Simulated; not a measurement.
# C2H3NaS: results and run times by method

C2H3NaS has 7 atoms, and is taken here as neutral and with spin multiplicity 1. A run at the CCSD(T)/def2-TZVPP level (178 basis functions) finished in 59 s, on 2 threads of an Arm Neoverse V2. Every run below took under five minutes.

Neighbour distances include: Na–S 2.52 Å, Na–C 2.66 to 2.96 Å, C–C 1.20 Å, S–H 1.34 Å. Single points, run with an electronic-structure code. Settings: def2-TZVPP (178 functions). Each one ran with 2 threads of an Arm Neoverse V2.
- PBE-D4: 2.2 s; energy −638.11138 hartree
- r²SCAN-D4: 5.0 s; energy −638.39625 hartree
- B3LYP-D4: 3.0 s; energy −638.54912 hartree
- PBE0-D4: 2.9 s; energy −638.16333 hartree, HOMO–LUMO gap 3.98 eV
- ωB97M-V: 9.0 s; energy −638.43084 hartree
- CCSD(T) (8 frozen orbitals): 59 s; energy −637.60811 hartree, correlation energy −0.73296 hartree

On like hardware and at like settings, r²SCAN-D4 took about 2.3 times as long as PBE-D4, ωB97M-V about 4.2 times and CCSD(T) about 27 times.

The CCSD(T) run was launched with `dft run in.yaml --threads 2 --pin off --events-out ev --progress --plain --max-ram 4352MiB`.

Times are wall-clock times, each measured once on a host shared with other jobs, which makes it rough. The program was a development build of December 2026, and later builds may differ in speed. Unless noted, its times include a search for a lower state from other starts. The results hold for the settings shown, and need not be converged.
